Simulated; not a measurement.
C5H8Cl3InN2 at 7 levels of theory: results, times and hardware

C5H8Cl3InN2 has 19 atoms, and is taken here as neutral and with spin multiplicity 1. A run at the MP2/def2-SVP level (218 basis functions) finished in 7.0 s, on 4 threads of an Arm Neoverse V2, building on an earlier run. Every run below took under a minute.

Neighbour distances include: In–Cl 2.39 to 2.40 Å, In–C 2.25 Å, C–N 1.36 to 1.46 Å, C–C 1.37 Å. Single points, computed with an electronic-structure code. Settings: no search from other starts. Hardware for each run: 4 threads of an Arm Neoverse V2.

Method      Basis                      Energy (hartree)  Correlation energy (hartree)  HOMO–LUMO gap (eV)  Dipole (D)  Wall time  Notes
PBE-D4      def2-TZVP (426 functions)  −1874.98955       –                             4.41                –           11 s       core potential; started from an earlier run
revPBE-D4   def2-TZVP (426 functions)  −1875.67927       –                             4.45                –           11 s       core potential; started from an earlier run
r²SCAN-D4   def2-TZVP (426 functions)  −1875.72909       –                             4.90                –           21 s       core potential; started from an earlier run
HF          STO-3G (97 functions)      −7346.10225       –                             14.44               –           1.2 s
PBE0-D4     def2-TZVP (426 functions)  −1875.12232       –                             6.72                10.60       39 s       core potential; started from an earlier run; also forces
r²SCAN0-D4  def2-TZVP (426 functions)  −1875.64947       –                             6.99                –           35 s       core potential; started from an earlier run
MP2         def2-SVP (218 functions)   −1871.61195       −1.48378                      –                   –           7.0 s      26 frozen orbitals; core potential; started from an earlier run

No ratio to PBE-D4/def2-TZVP is drawn for the higher levels, because of different settings or a start from an earlier run.

The MP2/def2-SVP run was launched with:
    dft run in.yaml --threads 4 --pin off --events-out ev --progress --plain --max-ram 6963MiB

Times are wall-clock times, each measured once on a shared host, where other jobs can slow it. The times of the program are those of a development build of December 2026. The results hold for the settings shown, and need not be converged.
